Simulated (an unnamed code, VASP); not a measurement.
# Mo2SeS3 at 2 levels of theory: results, times and hardware

The system is a crystal of composition Mo2SeS3. A relaxation of cell and atoms at the r²SCAN+rVV10 level (6 atoms, 12×12×2 k mesh) needed 2.1 h in VASP, with 1 MPI rank on an AMD EPYC (Zen 5).

Starting cell: 6 atoms, space group P-3m1, edges of 3.042, 3.042 and 12.355 Å, angles of 90°, 90° and 120°, 16.51 Å³ per atom. Relaxation of cell and atoms, run with VASP 6.6.1. Settings: plane waves to 550 eV with PAW (Mo_sv, S, Se); a 12×12×2 k mesh; no spin polarisation. r²SCAN+rVV10 took 2.1 h with 1 MPI rank on an AMD EPYC (Zen 5). Result: relaxed volume 17.33 Å³/atom, no gap.

The time of r²SCAN+rVV10 includes a first relaxation with PBE, which took 29 min.

Starting cell: 6 atoms, space group P-3m1, edges of 3.794, 3.794 and 9.414 Å, angles of 90°, 90° and 120°, 19.56 Å³ per atom. Relaxation of cell and atoms, run with the unnamed code. Settings: plane waves to 420 eV with PAW; a 6×6×2 k mesh; no spin polarisation; PBEsol. Result: relaxed volume 16.52 Å³/atom, no gap.

Each step of the r²SCAN+rVV10 run was launched with `mpirun -np 1 vasp_std > vasp.out`.

Times are wall-clock times, each measured once on a host shared with other jobs, which makes it rough. The results hold for the settings shown, and need not be converged.
